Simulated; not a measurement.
# How long does CCSD(T) take for C2H9AlSSi?

C2H9AlSSi has 14 atoms, and is taken here as neutral and with spin multiplicity 1. A run at the CCSD(T)/def2-TZVPP level (314 basis functions) took 13 min, on 4 threads of an Arm Neoverse V2.

Neighbour distances include: Al–S 2.46 Å, C–S 1.89 Å, Si–C 1.89 Å, Al–C 1.97 Å. Single points, run with an electronic-structure code. Hardware for each run: 4 threads of an Arm Neoverse V2.

| Method | Basis | Energy (hartree) | Correlation energy (hartree) | HOMO–LUMO gap (eV) | Dipole (D) | Wall time | Notes |
| --- | --- | --- | --- | --- | --- | --- | --- |
| PBE-D4 | def2-TZVPP (314 functions) | −1011.20965 | – | 4.38 | 1.26 | 3.5 s | also forces |
| r²SCAN-D4 | def2-TZVPP (314 functions) | −1011.65029 | – | 4.88 | 1.29 | 7.0 s | also forces |
| PBE0-D4 | def2-TZVPP (314 functions) | −1011.31207 | – | 6.42 | – | 4.7 s |  |
| ωB97M-V | def2-TZVPP (314 functions) | −1011.66148 | – | 10.10 | 1.22 | 17 s | also forces |
| ωB97X-V | def2-TZVPP (314 functions) | −1011.61479 | – | 10.55 | – | 12 s |  |
| B2PLYP | def2-TZVPP (314 functions) | −1011.33079 | – | – | – | 8.0 s | 17 frozen orbitals |
| MP2 | def2-QZVPP (594 functions) | −1010.22313 | −0.79784 | – | – | 38 s | 17 frozen orbitals |
| CCSD(T) | def2-TZVPP (314 functions) | −1010.24412 | −0.84986 | – | – | 13 min | 17 frozen orbitals |

With matching settings and hardware, r²SCAN-D4/def2-TZVPP took about 2.0 times as long as PBE-D4/def2-TZVPP, and ωB97M-V/def2-TZVPP about 4.8 times. No ratio to PBE-D4/def2-TZVPP is drawn for the other higher levels, since the runs differ in settings.

The CCSD(T)/def2-TZVPP run was launched with `dft run in.yaml --threads 4 --pin off --events-out ev --progress --plain --max-ram 10444MiB`.

Each time is the wall time of a single run on a shared host, where other jobs can slow it. The program was a development build of December 2026, and later builds may differ in speed. Unless noted, its times include a search for a lower state from other starts. The results hold for the settings shown, and need not be converged.
